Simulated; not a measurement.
The cost of calculations on SO3

SO3 has 4 atoms, and is taken here with a charge of +1 and with spin multiplicity 2. A run at the CCSD(T)/def2-TZVPP level (135 basis functions) finished in 49 s, on 4 threads of an AMD EPYC 7R43 (Zen 3).

Neighbour distances: S–O 1.42 Å. Single points, run with an electronic-structure code. Settings: unrestricted. Hardware for each run: 4 threads of an AMD EPYC 7R43 (Zen 3).

Method     Basis                       Energy (hartree)  Correlation energy (hartree)  Wall time  Notes
PBE-D4     def2-TZVPP (135 functions)  −623.11516        –                             2.8 s
r²SCAN-D4  def2-TZVPP (135 functions)  −623.36222        –                             2.3 s
B3LYP-D4   def2-TZVPP (135 functions)  −623.48548        –                             1.9 s
PBE0-D4    def2-TZVPP (135 functions)  −623.10234        –                             1.8 s
ωB97M-V    def2-TZVPP (135 functions)  −623.39093        –                             8.0 s
B2PLYP     def2-TZVPP (135 functions)  −623.21719        –                             6.0 s      8 frozen orbitals
MP2        def2-QZVPP (241 functions)  −622.64674        −0.91295                      74 s       8 frozen orbitals
CCSD(T)    def2-TZVPP (135 functions)  −622.61804        −0.90909                      49 s       8 frozen orbitals

No ratio to PBE-D4/def2-TZVPP is drawn for the higher levels, because of different settings or searches for a lower state. The T1 diagnostic reaches 0.078, so coupled cluster is less dependable here than usual.

Neighbour distances: S–O 1.42 Å. Single point, run with an electronic-structure code. Settings: 6-31G (40 functions); unrestricted. CCSDT (8 frozen orbitals) took 65 s on 1 thread of an Arm Neoverse V1. Result: energy −621.54975 hartree, correlation energy −0.42037 hartree.

⟨S²⟩ of the unrestricted determinant reaches 1.48, against 0.75 for a pure spin state. The T1 diagnostic reaches 0.069, so coupled cluster is less dependable here than usual.

The CCSD(T)/def2-TZVPP run was launched with:
    dft run in.yaml --threads 4 --pin off --events-out ev --progress --plain --max-ram 10444MiB

Times are wall-clock times, each measured once on a host shared with other jobs, which makes it rough. The program was a development build of December 2026, and later builds may differ in speed. Unless noted, its times include a search for a lower state from other starts. The results hold for the settings shown, and need not be converged.
